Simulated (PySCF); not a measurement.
# C7H5: results and run times by method

C7H5 (SMILES [c]1cccc2c1C2) has 12 atoms, and is taken here as neutral and with spin multiplicity 2. A run at the M06-2X/def2-TZVP level (247 basis functions) took 1.8 min in PySCF, on 1 thread of an Arm Neoverse N1. Every run below took under five minutes.

Neighbour distances: C–C 1.35 to 1.49 Å, C–H 1.09 to 1.10 Å. Single points, computed with PySCF 2.14.0 (with in-house routines). Settings: unrestricted; density fitting. Each run used 1 thread of an Arm Neoverse N1.

| Method | Basis | Energy (hartree) | Dipole (D) | Wall time |
| --- | --- | --- | --- | --- |
| BHandHLYP | 6-31G (73 functions) | −269.31532 | 1.13 | 5.1 s |
| M06-2X | def2-TZVP (247 functions) | −269.55296 | 1.21 | 1.8 min |

No cost ratio is given, since the runs differ in settings.

Each time is the wall time of a single run on a host shared with other jobs, which makes it rough. Results belong to these settings; their convergence is not shown here.
